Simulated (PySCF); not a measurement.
# Timings for C2H4BF: X3LYP and PBE0

C2H4BF (SMILES C=CBF) has 8 atoms, and is taken here as neutral and with spin multiplicity 1. An NMR calculation at the PBE0/pcJ-1 level (148 basis functions) finished in 8.3 s in PySCF, on 1 thread of an Intel Xeon Platinum 8488C (Sapphire Rapids).

Neighbour distances include: B–F 1.32 Å, C–C 1.33 Å, B–C 1.55 Å, C–H 1.08 Å. NMR calculations with field gradients, computed with PySCF 2.14.0 (with in-house routines). Settings: density fitting. Hardware for each run: 1 thread of an Intel Xeon Platinum 8488C (Sapphire Rapids).

| Method | Basis | Mean C shielding (ppm) | Mean H shielding (ppm) | HOMO–LUMO gap (eV) | Wall time | Notes |
| --- | --- | --- | --- | --- | --- | --- |
| PBE0 | pcJ-1 (148 functions) | 32.8 | 25.30 | 6.86 | 8.3 s |  |
| X3LYP | 6-31G* (64 functions) | 56.4 | 26.23 | 6.62 | 5.5 s | also fields on a grid |

No ratio is drawn from the two times, since the runs differ in settings.

Times are wall-clock times, each measured once on a shared host, where other jobs can slow it. Results belong to these settings; their convergence is not shown here.
